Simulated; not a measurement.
# What HF and r²SCAN cost for CH3ClMg

CH3ClMg has 6 atoms, and is taken here as neutral and with spin multiplicity 1. A run at the r²SCAN-D4/def2-SVP level (65 basis functions) took 1.1 s, on 2 threads of an Arm Neoverse V1. Every run below took under ten seconds.

Neighbour distances: Mg–Cl 2.20 Å, C–Cl 2.06 Å, C–H 1.08 Å. Single points, computed with an electronic-structure code. Each run used 2 threads of an Arm Neoverse V1.
- r²SCAN-D4 (def2-SVP, 65 functions; no search from other starts): 1.1 s; energy −699.81704 hartree, HOMO–LUMO gap 1.72 eV
- HF (STO-3G, 26 functions): 0.10 s; energy −690.69212 hartree

No ratio is drawn from the two times, since the runs differ in settings.

The r²SCAN-D4/def2-SVP run was launched with `dft run input.yaml --threads 2 --pin off --max-ram 5220MiB --events-out events.jsonl --progress --plain --runs-dir runs`.

Times are wall-clock times, each measured once on a shared host, where other jobs can slow it. The times of the program are those of a development build of December 2026. Unless noted, its times include a search for a lower state from other starts. Results belong to these settings; their convergence is not shown here.
